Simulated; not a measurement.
Timings for Re2Te3: PBE, MP2 and more

Re2Te3 has 5 atoms, and is taken here as neutral and with spin multiplicity 1. A run at the MP2/def2-TZVP level (230 basis functions) finished in 2.2 min, on 4 threads of an Arm Neoverse V1, building on an earlier run.

Neighbour distances: Re–Re 3.42 Å, Re–Te 2.61 Å, Te–Te 3.42 Å. Single points, computed with an electronic-structure code. Settings: def2-TZVP (230 functions); no search from other starts; core potential; started from an earlier run. Hardware for each run: 4 threads of an Arm Neoverse V1.

Method      Energy (hartree)  Correlation energy (hartree)  HOMO–LUMO gap (eV)  Wall time  Notes
PBE-D4      −960.79681        –                             0.19                6.5 s      also forces
r²SCAN-D4   −961.06431        –                             0.39                13 s
HF          −955.91966        –                             5.54                55 s
HSE06-D4    −960.66627        –                             0.96                16 s
PBE0-D4     −960.66680        –                             1.69                34 s
r²SCAN0-D4  −960.80502        –                             1.86                61 s
MP2         −958.17130        −2.25160                      –                   2.2 min    12 frozen orbitals

No ratio to PBE-D4 is drawn for the higher levels, since the runs differ in settings.

The MP2 run was launched with:
    dft run in.yaml --threads 4 --pin off --events-out ev --progress --plain --max-ram 4787MiB

Times are wall-clock times, each measured once on a shared host, where other jobs can slow it. The program was a development build of December 2026, and later builds may differ in speed. The results hold for the settings shown, and need not be converged.
